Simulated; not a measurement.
# CFOSi at 3 levels of theory: results, times and hardware

CFOSi (SMILES O=C=[Si+]F) has 4 atoms, and is taken here with a charge of +1 and with spin multiplicity 1. A run at the PBE0/def2-TZVPD level (160 basis functions) needed 1.8 s, on 1 thread of an Intel Xeon 6975P-C (Granite Rapids). Every run below took under ten seconds.

Neighbour distances: Si–F 1.57 Å, Si–C 2.00 Å, C–O 1.11 Å. Single points, run with an electronic-structure code. Each one ran with 1 thread of an AMD EPYC 7R43 (Zen 3).

| Method | Basis | Energy (hartree) | HOMO–LUMO gap (eV) | Wall time | Notes |
| --- | --- | --- | --- | --- | --- |
| r²SCAN-D4 | def2-SVP (60 functions) | −501.96086 | 3.31 | 1.5 s | no search from other starts |
| HF | STO-3G (24 functions) | −494.68009 | – | 0.18 s |  |

No ratio is drawn from the two times, since the runs differ in settings.

Another geometry was used too. Neighbour distances: Si–F 1.65 Å, Si–C 1.93 Å, C–O 1.15 Å. Single point, computed with an electronic-structure code. Settings: def2-TZVPD (160 functions). PBE0 took 1.8 s on 1 thread of an Intel Xeon 6975P-C (Granite Rapids). Result: energy −502.10369 hartree.

The PBE0/def2-TZVPD run was launched with `dft run input.yaml --threads 1 --pin off --max-ram 2610MiB --events-out events.jsonl --progress --plain --runs-dir runs`.

Times are wall-clock times, each measured once on a shared host, where other jobs can slow it. The program was a development build of December 2026, and later builds may differ in speed. Unless noted, its times include a search for a lower state from other starts. Results belong to these settings; their convergence is not shown here.
